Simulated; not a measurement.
CuGePHF: results and run times by method

CuGePHF (SMILES F[PH+]=[Ge][Cu]) has 5 atoms, and is taken here with a charge of +1 and with spin multiplicity 2. A run at the r²SCAN-D4/def2-SVP level (100 basis functions) took 3.0 s, on 2 threads of an Intel Xeon 6975P-C (Granite Rapids). Every run below took under a minute.

Neighbour distances: Cu–Ge 2.39 Å, Ge–P 2.34 Å, P–F 1.70 Å, P–H 1.42 Å. Single points, computed with an electronic-structure code. Settings: unrestricted. Each run used 2 threads of an Intel Xeon 6975P-C (Granite Rapids).

Method     Basis                     Energy (hartree)  Wall time  Notes
r²SCAN-D4  def2-SVP (100 functions)  −4158.26531       3.0 s      no search from other starts
HF         STO-3G (51 functions)     −4107.56840       21 s

No ratio is drawn from the two times, since the runs differ in settings. ⟨S²⟩ of the unrestricted determinant reaches 2.31, against 0.75 for a pure spin state.

The r²SCAN-D4/def2-SVP run was launched with:
    dft run input.yaml --threads 2 --pin off --max-ram 4350MiB --events-out events.jsonl --progress --plain --runs-dir runs

Each time is the wall time of a single run on a shared host, where other jobs can slow it. The program was a development build of December 2026, and later builds may differ in speed. Unless noted, its times include a search for a lower state from other starts. Results belong to these settings; their convergence is not shown here.
